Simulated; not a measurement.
# C3NaSe: results and run times by method

C3NaSe (SMILES [Se]c1[c]2[c+]1[Na-]2) has 5 atoms, and is taken here as neutral and with spin multiplicity 2. A run at the r²SCAN-D4/def2-SVP level (89 basis functions) took 2.6 s, on 2 threads of an Arm Neoverse V2. Every run below took under ten seconds.

Neighbour distances: C–Se 1.75 Å, Na–C 2.20 to 2.21 Å, C–C 1.39 to 1.42 Å. Single points, computed with an electronic-structure code. Settings: unrestricted. Hardware for each run: 2 threads of an Arm Neoverse V2.
- r²SCAN-D4 (def2-SVP, 89 functions; no search from other starts): 2.6 s; energy −2677.48260 hartree
- HF (STO-3G, 42 functions): 0.64 s; energy −2645.43860 hartree

No cost ratio is given, since the runs differ in settings.

The r²SCAN-D4/def2-SVP run was launched with `dft run input.yaml --threads 2 --pin off --max-ram 4350MiB --events-out events.jsonl --progress --plain --runs-dir runs`.

Times are wall-clock times, each measured once on a host shared with other jobs, which makes it rough. The program was a development build of December 2026, and later builds may differ in speed. Unless noted, its times include a search for a lower state from other starts. Results belong to these settings; their convergence is not shown here.
